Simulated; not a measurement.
# How long does r²SCAN take for GaAlSiH5F?

GaAlSiH5F has 9 atoms, and is taken here as neutral and with spin multiplicity 1. A run at the r²SCAN-D4/def2-SVP level (107 basis functions) needed 1.1 s, on 2 threads of an Intel Xeon 6975P-C (Granite Rapids). Every run below took under ten seconds.

Neighbour distances: Ga–F 1.81 Å, Al–Si 2.42 Å, Si–H 1.48 to 1.49 Å, Al–H 1.58 Å. No bond of normal length joins AlSiH5 and GaF, which come within 2.86 Å. Single points, computed with an electronic-structure code. Hardware for each run: 2 threads of an Intel Xeon 6975P-C (Granite Rapids).
- r²SCAN-D4 (def2-SVP, 107 functions; no search from other starts): 1.1 s; energy −2559.02599 hartree, HOMO–LUMO gap 3.28 eV
- HF (STO-3G, 46 functions): 0.60 s; energy −2526.35492 hartree

No ratio is drawn from the two times, since the runs differ in settings.

The r²SCAN-D4/def2-SVP run was launched with `dft run input.yaml --threads 2 --pin off --max-ram 4350MiB --events-out events.jsonl --progress --plain --runs-dir runs`.

Each time is the wall time of a single run on a host shared with other jobs, which makes it rough. The program was a development build of December 2026, and later builds may differ in speed. Unless noted, its times include a search for a lower state from other starts. The results hold for the settings shown, and need not be converged.
